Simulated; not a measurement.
# How long does CCSD(T) take for C3H9GeNO?

C3H9GeNO (SMILES N[C]1([GeH3])CCO1) has 15 atoms, and is taken here as neutral and with spin multiplicity 1. A run at the CCSD(T)/def2-SVP level (147 basis functions) needed 79 s, on 2 threads of an Arm Neoverse V2. Every run below took under five minutes.

Neighbour distances include: Ge–C 2.01 Å, C–O 1.44 to 1.45 Å, C–N 1.43 Å, C–C 1.53 to 1.56 Å. Single points, computed with an electronic-structure code. Each one ran with 2 threads of an Arm Neoverse V2.
- MP2 (def2-TZVPP, 329 functions; 14 frozen orbitals): 18 s; energy −2324.77687 hartree, correlation energy −1.21992 hartree
- CCSD(T) (def2-SVP, 147 functions; 14 frozen orbitals): 79 s; energy −2324.09754 hartree, correlation energy −1.09022 hartree

No ratio is drawn from the two times, since the runs differ in settings.

Another geometry was used too. Neighbour distances include: Ge–C 1.99 Å, C–O 1.43 to 1.44 Å, C–N 1.44 Å, C–C 1.53 to 1.54 Å. Single point, run with an electronic-structure code. Settings: def2-SVP (147 functions); no search from other starts. r²SCAN-D4 took 4.2 s on 2 threads of an Arm Neoverse V2. Result: energy −2326.06023 hartree, HOMO–LUMO gap 6.09 eV.

The CCSD(T)/def2-SVP run was launched with `dft run input.yaml --threads 2 --pin off --max-ram 5220MiB --events-out events.jsonl --progress --plain --runs-dir runs`.

Times are wall-clock times, each measured once on a shared host, where other jobs can slow it. The times of the program are those of a development build of December 2026. Unless noted, its times include a search for a lower state from other starts. The results hold for the settings shown, and need not be converged.
